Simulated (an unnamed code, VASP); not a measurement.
# ScB15N16 at 3 levels of theory: results, times and hardware

The system is a supercell of composition ScB15N16. A run at the HSE06 level (32 atoms, 1×1×1 shifted k mesh) finished in 5.1 s in the unnamed code, on 8 threads of an Intel Xeon 6975P-C (Granite Rapids), building on an earlier run.

Cell: 32 atoms, edges of 6.277 Å, angles of 109.5°, 5.95 Å³ per atom. Single points with forces, run with the unnamed code. Settings: a 1×1×1 shifted k mesh; no spin polarisation. Each run used 8 threads of an Intel Xeon 6975P-C (Granite Rapids).

| Method | Basis | Gap (eV) | Largest force (eV/Å) | Wall time | Notes |
| --- | --- | --- | --- | --- | --- |
| PBE | PAW (an earlier set), 550 eV | 5.22 | 0.003 | 0.86 s |  |
| r²SCAN | PAW (an earlier set), 500 eV | 5.73 | 0.107 | 1.2 s |  |
| HSE06 | PAW (an earlier set), 420 eV | 7.00 | 0.110 | 5.1 s | started from an earlier run; also populations and analysis of states |

No ratio to PBE is drawn for r²SCAN or HSE06, since the runs differ in settings.

The cell is the same as above. Single points with forces and stress, run with VASP 6.6.1. Settings: a 1×1×1 shifted k mesh; no spin polarisation.

| Method | Basis | Gap (eV) | Pressure (GPa) | Largest force (eV/Å) | Hardware | Notes |
| --- | --- | --- | --- | --- | --- | --- |
| PBE | PAW (B, N, Sc_sv), 520 eV | 5.21 | 28.0 | 0.085 | 1 MPI rank, Intel Xeon Platinum 8259CL (Cascade Lake) |  |
| r²SCAN | PAW (B, N, Sc_sv), 580 eV | 5.75 | 24.9 | 0.078 | 1 MPI rank, Intel Xeon (Emerald Rapids) | symmetry off |
| HSE06 | PAW (B, N, Sc_sv), 520 eV | 6.99 | 19.4 | 0.104 | 1 MPI rank, Intel Xeon Platinum 8259CL (Cascade Lake) | PRECFOCK = Fast; also fields on a grid |

The gap is 1.78 eV wider with HSE06 than with PBE.

The HSE06 (unnamed code) run was launched with `dft run input.yaml --threads 8 --pin off --max-ram 19783MiB --backend cpu --events-out ev --progress --plain --runs-dir out`.

Times are wall-clock times, each measured once on a host shared with other jobs, which makes it rough. The times of the unnamed code are those of a development build of December 2026. Gaps lie between the cell's highest filled and lowest empty level on the k mesh. The 1×1×1 mesh is coarse, and a denser one would cost more. Results belong to these settings; their convergence is not shown here.
